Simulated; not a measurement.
C2H6AlFSi: results and run times by method

C2H6AlFSi (SMILES [CH3][Al]1[CH2][SiH]1F) has 11 atoms, and is taken here as neutral and with spin multiplicity 1. A run at the CCSD(T)/def2-TZVPP level (261 basis functions) needed 2.6 min, on 4 threads of an Arm Neoverse V1. Every run below took under five minutes.

Neighbour distances include: Al–Si 2.32 Å, Si–F 1.61 Å, Si–C 1.87 Å, Al–C 1.94 to 1.97 Å. Single points, computed with an electronic-structure code. Each one ran with 4 threads of an Arm Neoverse V1.

Method     Basis                       Energy (hartree)  Correlation energy (hartree)  HOMO–LUMO gap (eV)  Dipole (D)  Wall time  Notes
PBE-D4     def2-TZVPP (261 functions)  −711.21977        –                             2.74                3.15        3.0 s      also forces
r²SCAN-D4  def2-TZVPP (261 functions)  −711.56500        –                             3.16                3.22        6.0 s      also forces
B3LYP-D4   def2-TZVPP (261 functions)  −711.76561        –                             4.18                3.23        5.5 s      also forces
PBE0-D4    def2-TZVPP (261 functions)  −711.28193        –                             4.52                –           3.6 s
ωB97X-V    def2-TZVPP (261 functions)  −711.56033        –                             8.64                –           9.5 s
B2PLYP     def2-TZVPP (261 functions)  −711.33773        –                             –                   –           6.5 s      13 frozen orbitals
MP2        def2-QZVPP (491 functions)  −710.50423        −0.85190                      –                   –           24 s       13 frozen orbitals
CCSD(T)    def2-TZVPP (261 functions)  −710.49325        −0.86528                      –                   –           2.6 min    13 frozen orbitals

On like hardware and at like settings, r²SCAN-D4/def2-TZVPP took about 2.0 times as long as PBE-D4/def2-TZVPP, and B3LYP-D4/def2-TZVPP about 1.8 times. No ratio to PBE-D4/def2-TZVPP is drawn for the other higher levels, since the runs differ in settings.

The CCSD(T)/def2-TZVPP run was launched with:
    dft run in.yaml --threads 4 --pin off --events-out ev --progress --plain --max-ram 10444MiB

Times are wall-clock times, each measured once on a host shared with other jobs, which makes it rough. The program was a development build of December 2026, and later builds may differ in speed. Unless noted, its times include a search for a lower state from other starts. Results belong to these settings; their convergence is not shown here.
